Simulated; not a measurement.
What PBE and r²SCAN cost for AlSi2P3

The system is a crystal of composition AlSi2P3. A relaxation of cell and atoms at the r²SCAN level (6 atoms, 10×10×10 k mesh) finished in 9.0 min, on 2 threads of an Intel Xeon at 2.5 GHz (Skylake/Cascade Lake). Every run below took under ten minutes.

Starting cell: 6 atoms, space group I-4m2, edges of 3.779, 3.779 and 8.450 Å, angles of 102.9°, 102.9° and 90°, 19.08 Å³ per atom. Relaxation of cell and atoms, computed with an electronic-structure code. Further output: populations. Settings: plane waves to 500 eV with PAW; a 10×10×10 k mesh; no spin polarisation. r²SCAN took 9.0 min on 2 threads of an Intel Xeon at 2.5 GHz (Skylake/Cascade Lake). Result: relaxed volume 18.79 Å³/atom, no gap.

Starting cell: 12 atoms, space group P3m1, edges of 3.809, 3.809 and 18.661 Å, angles of 90°, 90° and 120°, 19.54 Å³ per atom. Relaxation of cell and atoms, computed with an electronic-structure code. Further output: populations. Settings: plane waves to 420 eV with PAW; a 12×12×2 k mesh; no spin polarisation. PBE took 4.0 min on 2 threads of an Intel Xeon Platinum 8259CL (Cascade Lake). Result: relaxed volume 19.39 Å³/atom, no gap.

The r²SCAN run was launched with:
    dft run input.yaml --threads 2 --pin off --max-ram 5120MiB --backend cpu --events-out ev --progress --plain --runs-dir out

Times are wall-clock times, each measured once on a host shared with other jobs, which makes it rough. The times of the program are those of a development build of December 2026. Results belong to these settings; their convergence is not shown here.
